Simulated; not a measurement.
# Timings for AlPNH: PBE, CCSDT(Q) and more

AlPNH has 4 atoms, and is taken here with a charge of +1 and with spin multiplicity 4, which need not be its ground state. A run at the CCSDT(Q)/cc-pVDZ level (55 basis functions) finished in 63 s, on 1 thread of an Arm Neoverse V2.

Neighbour distances: Al–P 2.26 Å, Al–N 1.63 Å, N–H 1.00 Å. Single points, computed with an electronic-structure code. Settings: cc-pVDZ (55 functions). Each run used 1 thread of an Arm Neoverse V2.

| Method | Energy (hartree) | Correlation energy (hartree) | Wall time | Notes |
| --- | --- | --- | --- | --- |
| PBE | −638.37450 | – | 7.0 s | unrestricted |
| r²SCAN | −638.65654 | – | 15 s | unrestricted |
| HF | −637.38456 | – | 2.2 s | unrestricted |
| B3LYP | −638.77452 | – | 10 s | unrestricted |
| PBE0 | −638.43299 | – | 4.9 s | unrestricted |
| ωB97M-V | −638.68773 | – | 20 s | unrestricted |
| B2PLYP | −638.44050 | – | 5.5 s | 11 frozen orbitals; unrestricted |
| MP2 | −637.62390 | −0.24802 | 2.2 s | 11 frozen orbitals; restricted open-shell |
| RPA@PBE | −637.80386 | −0.44489 | 7.0 s | 11 frozen orbitals; unrestricted |
| CCSD(T) | −637.66848 | −0.28391 | 10 s | 11 frozen orbitals; unrestricted |
| CCSDT(Q) | −637.67064 | −0.28607 | 63 s | 11 frozen orbitals; unrestricted |

No ratio to PBE is drawn for the higher levels, because of different settings or searches for a lower state. CCSDT(Q) lies 2.16 millihartree below CCSD(T).

The CCSDT(Q) run was launched with `dft run in.yaml --threads 1 --pin off --events-out ev --progress --plain --max-ram 2393MiB`.

Each time is the wall time of a single run on a host shared with other jobs, which makes it rough. The program was a development build of December 2026, and later builds may differ in speed. Unless noted, its times include a search for a lower state from other starts. The results hold for the settings shown, and need not be converged.
